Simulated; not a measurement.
# Timings for Cu2Te: PBE, CCSD(T) and more

Cu2Te has 3 atoms, and is taken here with a charge of −1 and with spin multiplicity 4, which need not be its ground state. A run at the CCSD(T)/def2-SVPD level (103 basis functions) took 22 s, on 2 threads of an Arm Neoverse V1, building on an earlier run. Every run below took under a minute.

Neighbour distances: Cu–Te 2.56 Å, Cu–Cu 2.66 Å. Single points, computed with an electronic-structure code. Settings: unrestricted; no search from other starts. Each one ran with 2 threads of an Arm Neoverse V1.

| Method | Basis | Energy (hartree) | Correlation energy (hartree) | Wall time | Notes |
| --- | --- | --- | --- | --- | --- |
| PBE-D4 | def2-TZVPD (155 functions) | −3548.66251 | – | 9.5 s | core potential; started from an earlier run |
| B97M-V | def2-TZVPD (155 functions) | −3548.44358 | – | 38 s | core potential; started from an earlier run |
| r²SCAN-D4 | def2-TZVPD (155 functions) | −3549.22555 | – | 34 s | core potential; started from an earlier run |
| HF | STO-3G (63 functions) | −9788.06453 | – | 11 s |  |
| BHLYP-D4 | def2-TZVPD (155 functions) | −3548.94655 | – | 20 s | core potential; started from an earlier run |
| CAM-B3LYP-D4 | def2-TZVPD (155 functions) | −3549.33126 | – | 20 s | core potential; started from an earlier run |
| PBE0-D4 | def2-TZVPD (155 functions) | −3548.65587 | – | 18 s | core potential; started from an earlier run |
| B2PLYP | def2-TZVPD (155 functions) | −3548.34523 | – | 23 s | 22 frozen orbitals; core potential; started from an earlier run |
| MP2 | def2-TZVPD (155 functions) | −3546.22243 | −1.29771 | 8.0 s | 22 frozen orbitals; core potential; started from an earlier run |
| RPA@PBE | def2-TZVPD (155 functions) | −3546.45267 | −1.68435 | 13 s | 22 frozen orbitals; core potential; started from an earlier run |
| CCSD(T) | def2-SVPD (103 functions) | −3545.16688 | −0.70621 | 22 s | 22 frozen orbitals; core potential; started from an earlier run |

No ratio to PBE-D4/def2-TZVPD is drawn for the higher levels, because of different settings or a start from an earlier run. The highest filled level lies above zero in at least one run, where the extra charge is then held only by the finite basis. ⟨S²⟩ of the unrestricted determinant reaches 5.80, against 3.75 for a pure spin state.

The CCSD(T)/def2-SVPD run was launched with `dft run in.yaml --threads 2 --pin off --events-out ev --progress --plain --max-ram 4352MiB`.

Times are wall-clock times, each measured once on a shared host, where other jobs can slow it. The times of the program are those of a development build of December 2026. Results belong to these settings; their convergence is not shown here.
